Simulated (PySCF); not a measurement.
# AsNH3S2OF3 at 2 levels of theory: results, times and hardware

AsNH3S2OF3 (SMILES FN(F)F.O[As](S)S) has 11 atoms, and is taken here as neutral and with spin multiplicity 1. An NMR calculation at the PBE0/pcSseg-1 level (189 basis functions) finished in 78 s in PySCF, on 1 thread of an Intel Xeon at 2.5 GHz. Every run below took under five minutes.

Neighbour distances include: As–S 2.20 to 2.21 Å, As–O 1.81 Å, N–F 1.35 Å, S–H 1.32 Å. No bond of normal length joins AsH3S2O and NF3, which come within 2.18 Å. NMR calculations, computed with PySCF 2.14.0 (with in-house routines). Settings: density fitting. Each run used 1 thread of an Intel Xeon at 2.5 GHz.
- B97-2 (aug-cc-pVDZ, 232 functions; continuum solvent, dimethylsulfoxide): 74 s; mean H shielding 29.38 ppm, HOMO–LUMO gap 5.96 eV
- PBE0 (pcSseg-1, 189 functions; also field gradients): 78 s; mean H shielding 29.81 ppm, HOMO–LUMO gap 6.23 eV

No cost ratio is given, since the runs differ in settings.

Times are wall-clock times, each measured once on a host shared with other jobs, which makes it rough. Results belong to these settings; their convergence is not shown here.
